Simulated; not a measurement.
# C3H12BN3 at 11 levels of theory: results, times and hardware

C3H12BN3 (SMILES CNB(NC)NC) has 19 atoms, and is taken here as neutral and with spin multiplicity 1. A run at the CCSD(T)/def2-TZVPP level (385 basis functions) took 23 s, on one NVIDIA H100 GPU and 2 threads of an AMD EPYC 7R13 (Zen 3).

Neighbour distances: C–N 1.44 Å, B–N 1.43 Å, N–H 1.00 Å, C–H 1.09 to 1.10 Å. Single points, computed with an electronic-structure code. Hardware for each run: one NVIDIA H100 GPU and 2 threads of an AMD EPYC 7R13 (Zen 3).

| Method | Basis | Energy (hartree) | Correlation energy (hartree) | HOMO–LUMO gap (eV) | Dipole (D) | Wall time | Notes |
| --- | --- | --- | --- | --- | --- | --- | --- |
| BLYP-D4 | def2-TZVPP (385 functions) | −310.75510 | – | 4.85 | – | 6.5 s |  |
| revPBE-D4 | def2-TZVPP (385 functions) | −310.81188 | – | 4.99 | – | 6.0 s |  |
| B97M-V | def2-TZVPP (385 functions) | −310.85488 | – | 5.51 | – | 11 s |  |
| r²SCAN-D4 | def2-TZVPP (385 functions) | −310.68692 | – | 5.92 | 0.55 | 7.0 s | also forces |
| HSE06-D4 | def2-TZVPP (385 functions) | −310.48874 | – | 6.33 | – | 7.5 s |  |
| PBE0-D4 | def2-TZVPP (385 functions) | −310.50771 | – | 7.10 | – | 6.5 s |  |
| ωB97X-V | def2-TZVPP (385 functions) | −310.78058 | – | 11.29 | – | 7.5 s |  |
| PBE-QIDH | def2-TZVPP (385 functions) | −310.45525 | – | – | – | 8.5 s | 7 frozen orbitals |
| MP2 | def2-QZVPP (759 functions) | −310.20699 | −1.34623 | – | – | 11 s | 7 frozen orbitals |
| RPA@PBE | def2-TZVPP (385 functions) | −310.84681 | −2.07005 | – | – | 4.8 s | 7 frozen orbitals |
| CCSD(T) | def2-TZVPP (385 functions) | −310.21880 | −1.37330 | – | – | 23 s | 7 frozen orbitals |

No ratio to BLYP-D4/def2-TZVPP is drawn for the higher levels, because of different settings or a GPU on a shared host.

The CCSD(T)/def2-TZVPP run was launched with `dft run in.yaml --threads 2 --pin off --events-out ev --progress --plain --max-ram 32768MiB --backend cuda --devices 0, --max-vram 18GiB`.

Each time is the wall time of a single run on a shared host, where other jobs can slow it. Other jobs may have used the GPU too. The times of the program are those of a development build of December 2026. Unless noted, its times include a search for a lower state from other starts. Results belong to these settings; their convergence is not shown here.
